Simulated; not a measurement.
# GeSi2H5OF at 8 levels of theory: results, times and hardware

GeSi2H5OF (SMILES F[SiH]1[O][GeH]1[SiH3]) has 10 atoms, and is taken here as neutral and with spin multiplicity 1. A run at the CCSD(T)/def2-TZVPP level (264 basis functions) took 5.4 min, on 4 threads of an Arm Neoverse V1.

Neighbour distances include: Ge–Si 2.26 to 2.38 Å, Ge–O 1.93 Å, Si–F 1.59 Å, Si–O 1.62 Å. Single points, computed with an electronic-structure code. Each run used 4 threads of an Arm Neoverse V1.

| Method | Basis | Energy (hartree) | Correlation energy (hartree) | HOMO–LUMO gap (eV) | Dipole (D) | Wall time | Notes |
| --- | --- | --- | --- | --- | --- | --- | --- |
| PBE-D4 | def2-TZVPP (264 functions) | −2833.46487 | – | 3.78 | 1.77 | 3.2 s | also forces |
| r²SCAN-D4 | def2-TZVPP (264 functions) | −2834.11476 | – | 4.17 | 1.82 | 7.0 s | also forces |
| PBE0-D4 | def2-TZVPP (264 functions) | −2833.57138 | – | 5.63 | – | 4.7 s |  |
| ωB97M-V | def2-TZVPP (264 functions) | −2834.03686 | – | 9.44 | 2.04 | 18 s | also forces |
| ωB97X-V | def2-TZVPP (264 functions) | −2833.90497 | – | 9.80 | – | 12 s |  |
| B2PLYP | def2-TZVPP (264 functions) | −2833.53821 | – | – | – | 8.0 s | 21 frozen orbitals |
| MP2 | def2-QZVPP (493 functions) | −2832.00440 | −1.30617 | – | – | 32 s | 21 frozen orbitals |
| CCSD(T) | def2-TZVPP (264 functions) | −2831.67983 | −1.05035 | – | – | 5.4 min | 21 frozen orbitals |

With matching settings and hardware, r²SCAN-D4/def2-TZVPP took about 2.2 times as long as PBE-D4/def2-TZVPP, and ωB97M-V/def2-TZVPP about 5.5 times. No ratio to PBE-D4/def2-TZVPP is drawn for the other higher levels, since the runs differ in settings.

The CCSD(T)/def2-TZVPP run was launched with `dft run in.yaml --threads 4 --pin off --events-out ev --progress --plain --max-ram 10444MiB`.

Times are wall-clock times, each measured once on a shared host, where other jobs can slow it. The times of the program are those of a development build of December 2026. Unless noted, its times include a search for a lower state from other starts. The results hold for the settings shown, and need not be converged.
